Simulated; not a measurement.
# CaAl47O72: results and run times by method

The system is a supercell of composition CaAl47O72 with a charge of −1 per cell. A run at the HSE06 level (120 atoms, 1×1×1 shifted k mesh) finished in 14 min, on 7 threads of an Arm Neoverse V2.

Cell: 120 atoms, edges of 9.548, 9.548 and 13.014 Å, angles of 90°, 90° and 120°, 8.56 Å³ per atom. Single point with forces, populations and analysis of states, computed with an electronic-structure code. Settings: plane waves to 420 eV with PAW; a 1×1×1 shifted k mesh; no spin polarisation; symmetry off. HSE06 took 14 min on 7 threads of an Arm Neoverse V2. Result: gap 8.76 eV, largest force 0.188 eV/Å.

Starting cell: 120 atoms, edges of 9.548, 9.548 and 13.014 Å, angles of 90°, 90° and 120°, 8.56 Å³ per atom. Its atoms' positions may differ from those above. Relaxation of the atoms, computed with an electronic-structure code. Further output: populations. Settings: plane waves to 420 eV with PAW; a 1×1×1 shifted k mesh; no spin polarisation; symmetry off. PBEsol took 5.6 min on 7 threads of an Arm Neoverse V2. Result: gap 6.71 eV.

The HSE06 run was launched with `dft run in.yaml --threads 7 --pin off --max-ram 13300MiB --runs-dir r --events-out ev --progress --plain`.

Times are wall-clock times, each measured once on a shared host, where other jobs can slow it. The program was a development build of December 2026, and later builds may differ in speed. Gaps lie between the cell's highest filled and lowest empty level on the k mesh. The 1×1×1 mesh is coarse, and a denser one would cost more. The results hold for the settings shown, and need not be converged.
